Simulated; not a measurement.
The cost of calculations on ZnAlBSiNH5

ZnAlBSiNH5 (SMILES [NH2][Al]1[SiH2][B]1[ZnH]) has 10 atoms, and is taken here as neutral and with spin multiplicity 1. A run at the CCSD(T)/def2-TZVPP level (280 basis functions) finished in 2.5 min, on 4 threads of an Intel Xeon Platinum 8175M (Skylake). Every run below took under five minutes.

Neighbour distances include: Zn–B 2.00 Å, Al–Si 2.78 Å, Al–N 1.76 Å, B–Si 1.85 Å. Single points, run with an electronic-structure code. Each one ran with 4 threads of an Intel Xeon Platinum 8175M (Skylake).

Method     Basis                       Energy (hartree)  Correlation energy (hartree)  HOMO–LUMO gap (eV)  Dipole (D)  Wall time  Notes
LDA        def2-TZVPP (280 functions)  −2388.09067       –                             2.83                –           1.9 s
BLYP-D4    def2-TZVPP (280 functions)  −2394.01143       –                             2.82                –           3.0 s
B97M-V     def2-TZVPP (280 functions)  −2393.46059       –                             3.13                –           9.5 s
r²SCAN-D4  def2-TZVPP (280 functions)  −2393.82774       –                             3.17                4.42        6.0 s      also forces
HF         cc-pVTZ-DK (266 functions)  −2408.22655       –                             –                   –           18 s
BHLYP-D4   def2-TZVPP (280 functions)  −2393.85429       –                             5.73                –           5.5 s
HSE06-D4   def2-TZVPP (280 functions)  −2393.34139       –                             3.61                –           5.0 s
PBE0-D4    def2-TZVPP (280 functions)  −2393.36072       –                             4.35                –           4.6 s
B2PLYP     def2-TZVPP (280 functions)  −2393.34810       –                             –                   –           8.0 s      21 frozen orbitals
MP2        def2-QZVPP (504 functions)  −2391.85112       −1.10670                      –                   –           37 s       21 frozen orbitals
RPA@PBE    def2-TZVPP (280 functions)  −2392.15005       −1.54994                      –                   –           6.5 s      21 frozen orbitals
CCSD(T)    def2-TZVPP (280 functions)  −2391.75133       −1.06674                      –                   –           2.5 min    21 frozen orbitals

With matching settings and hardware, B2PLYP/def2-TZVPP took about 4.3 times as long as LDA/def2-TZVPP, RPA@PBE/def2-TZVPP about 3.5 times and CCSD(T)/def2-TZVPP about 80 times. No ratio to LDA/def2-TZVPP is drawn for r²SCAN-D4/def2-TZVPP or MP2/def2-QZVPP, since the runs differ in settings.

The CCSD(T)/def2-TZVPP run was launched with:
    dft run in.yaml --threads 4 --pin off --events-out ev --progress --plain --max-ram 10444MiB

Times are wall-clock times, each measured once on a shared host, where other jobs can slow it. The program was a development build of December 2026, and later builds may differ in speed. Unless noted, its times include a search for a lower state from other starts. The results hold for the settings shown, and need not be converged.
